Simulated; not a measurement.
# C5H5NOS: results and run times by method

C5H5NOS (SMILES Nc1cc(=S)cco1) has 13 atoms, and is taken here as neutral and with spin multiplicity 1. A run at the r²SCAN-D4/def2-SVP level (141 basis functions) took 2.4 s, on 4 threads of an Arm Neoverse V1. Every run below took under ten seconds.

Neighbour distances include: C–S 1.65 Å, C–O 1.35 to 1.36 Å, C–N 1.36 Å, C–C 1.34 to 1.44 Å. Single points, run with an electronic-structure code. Each run used 4 threads of an Arm Neoverse V1.
- r²SCAN-D4 (def2-SVP, 141 functions; no search from other starts): 2.4 s; energy −721.12441 hartree
- HF (STO-3G, 49 functions): 0.32 s; energy −710.60914 hartree

No cost ratio is given, since the runs differ in settings.

The r²SCAN-D4/def2-SVP run was launched with `dft run input.yaml --threads 4 --pin off --max-ram 7830MiB --events-out events.jsonl --progress --plain --runs-dir runs`.

Times are wall-clock times, each measured once on a shared host, where other jobs can slow it. The times of the program are those of a development build of December 2026. Unless noted, its times include a search for a lower state from other starts. Results belong to these settings; their convergence is not shown here.
